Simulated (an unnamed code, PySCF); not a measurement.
# The cost of calculations on C4H7Cl

C4H7Cl (SMILES CCC=CCl) has 12 atoms, and is taken here as neutral and with spin multiplicity 1. A run at the CCSD(T)/def2-TZVPP level (264 basis functions) needed 3.5 min in the unnamed code, on 4 threads of an Arm Neoverse V1. Every run below took under five minutes.

Neighbour distances: C–Cl 1.73 Å, C–C 1.32 to 1.53 Å, C–H 1.08 to 1.10 Å. Single points, run with the unnamed code. Each run used 4 threads of an Arm Neoverse V1.

| Method | Basis | Energy (hartree) | Correlation energy (hartree) | HOMO–LUMO gap (eV) | Dipole (D) | Wall time | Notes |
| --- | --- | --- | --- | --- | --- | --- | --- |
| BLYP-D4 | def2-TZVPP (264 functions) | −616.82313 | – | 5.05 | – | 2.5 s |  |
| revPBE-D4 | def2-TZVPP (264 functions) | −616.79046 | – | 5.10 | – | 2.3 s |  |
| B97M-V | def2-TZVPP (264 functions) | −616.77843 | – | 5.60 | – | 11 s |  |
| r²SCAN-D4 | def2-TZVPP (264 functions) | −616.76428 | – | 5.50 | 1.58 | 5.5 s | also forces |
| CAM-B3LYP-D4 | def2-TZVPP (264 functions) | −616.82002 | – | 9.65 | – | 4.0 s |  |
| HSE06-D4 | def2-TZVPP (264 functions) | −616.53552 | – | 6.43 | – | 3.7 s |  |
| PBE0-D4 | def2-TZVPP (264 functions) | −616.55352 | – | 7.21 | – | 3.5 s |  |
| B2PLYP | def2-TZVPP (264 functions) | −616.61236 | – | – | – | 7.0 s | 9 frozen orbitals |
| MP2 | def2-QZVPP (508 functions) | −616.04369 | −0.92641 | – | – | 29 s | 9 frozen orbitals |
| RPA@PBE | def2-TZVPP (264 functions) | −616.48411 | −1.43669 | – | – | 6.5 s | 9 frozen orbitals |
| CCSD(T) | def2-TZVPP (264 functions) | −616.05410 | −0.95673 | – | – | 3.5 min | 9 frozen orbitals |

On like hardware and at like settings, B2PLYP/def2-TZVPP took about 2.8 times as long as BLYP-D4/def2-TZVPP, RPA@PBE/def2-TZVPP about 2.6 times and CCSD(T)/def2-TZVPP about 86 times. No ratio to BLYP-D4/def2-TZVPP is drawn for r²SCAN-D4/def2-TZVPP or MP2/def2-QZVPP, since the runs differ in settings.

Another geometry was used too. Neighbour distances: C–Cl 1.73 Å, C–C 1.32 to 1.53 Å, C–H 1.08 to 1.09 Å. Single points, computed with PySCF 2.14.0. Settings: 6-31G* (88 functions). Hardware for each run: 1 thread of an Arm Neoverse V2.

| Method | Energy (hartree) | Correlation energy (hartree) | HOMO–LUMO gap (eV) | Dipole (D) | Notes |
| --- | --- | --- | --- | --- | --- |
| PBE | −616.38165 | – | 5.28 | 1.63 |  |
| r²SCAN | −616.65963 | – | 5.69 | 1.72 |  |
| B3LYP | −616.81097 | – | 7.04 | 1.68 |  |
| CCSD(T) | −615.72203 | −0.71775 | – | – | 9 frozen orbitals |

The CCSD(T)/def2-TZVPP run was launched with `dft run in.yaml --threads 4 --pin off --events-out ev --progress --plain --max-ram 10444MiB`.

Times are wall-clock times, each measured once on a host shared with other jobs, which makes it rough. The times of the unnamed code are those of a development build of December 2026. Unless noted, its times include a search for a lower state from other starts. Results belong to these settings; their convergence is not shown here.
